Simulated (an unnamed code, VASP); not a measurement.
# The cost of calculations on Li2AuI3

The system is a crystal of composition Li2AuI3. A relaxation of cell and atoms at the r²SCAN+rVV10 level (6 atoms, 6×6×2 k mesh) took 4.0 min in the unnamed code, on 2 threads of an Intel Xeon Platinum 8488C (Sapphire Rapids).

Starting cell: 6 atoms, space group Pm, edges of 4.352, 4.028 and 11.390 Å, angles of 90°, 100.5° and 90°, 32.73 Å³ per atom. Relaxation of cell and atoms, computed with the unnamed code. Further output: fields on a grid. Settings: plane waves to 500 eV with PAW; a 6×6×2 k mesh; no spin polarisation. r²SCAN+rVV10 took 4.0 min on 2 threads of an Intel Xeon Platinum 8488C (Sapphire Rapids). Result: relaxed volume 33.27 Å³/atom, gap 1.90 eV.

The cell is the same as at the start above. Single point with forces and stress, computed with VASP 6.6.1. Settings: plane waves to 750 eV with PAW (Au, I, Li_sv); a 4×6×2 k mesh; no spin polarisation; PBEsol, with 1 MPI rank on an Intel Xeon (Emerald Rapids). Result: gap 1.51 eV, pressure 0.0 GPa, largest force 0.016 eV/Å.

The r²SCAN+rVV10 run was launched with `dft run input.yaml --threads 2 --pin off --max-ram 2211MiB --backend cpu --events-out ev --progress --plain --runs-dir out`.

Times are wall-clock times, each measured once on a host shared with other jobs, which makes it rough. The unnamed code was a development build of December 2026, and later builds may differ in speed. Gaps are read on the k mesh, which can miss the band edges. Results belong to these settings; their convergence is not shown here.
